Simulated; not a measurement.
# The cost of calculations on Ta24CuO60

The system is a supercell of composition Ta24CuO60 with a charge of +1 per cell. A run at the HSE06 level (85 atoms, 1×1×1 k mesh) took 13 s, on one NVIDIA H100 GPU and 4 threads of an AMD EPYC 7R13 (Zen 3). Every run below took under a minute.

Cell: 85 atoms, edges of 13.272, 13.272 and 10.709 Å, angles of 90°, 90° and 50.9°, 17.22 Å³ per atom. Single points with forces, run with an electronic-structure code. Settings: no spin polarisation. Each run used one NVIDIA H100 GPU and 4 threads of an AMD EPYC 7R13 (Zen 3).

| Method | Basis | k mesh | Gap (eV) | Largest force (eV/Å) | Wall time |
| --- | --- | --- | --- | --- | --- |
| PBEsol | PAW (an earlier set), 420 eV | 1×1×1 shifted | 2.05 | 0.051 | 3.0 s |
| r²SCAN | PAW (an earlier set), 500 eV | 1×1×1 | 2.16 | 0.176 | 2.6 s |
| HSE06 | PAW (an earlier set), 420 eV | 1×1×1 | 3.60 | 0.569 | 13 s |

No ratio to PBEsol is drawn for r²SCAN or HSE06, since the runs differ in settings.

Each time is the wall time of a single run on a shared host, where other jobs can slow it. Other jobs may have used the GPU too. The times of the program are those of a development build of December 2026. Gaps lie between the cell's highest filled and lowest empty level on the k mesh. The results hold for the settings shown, and need not be converged.
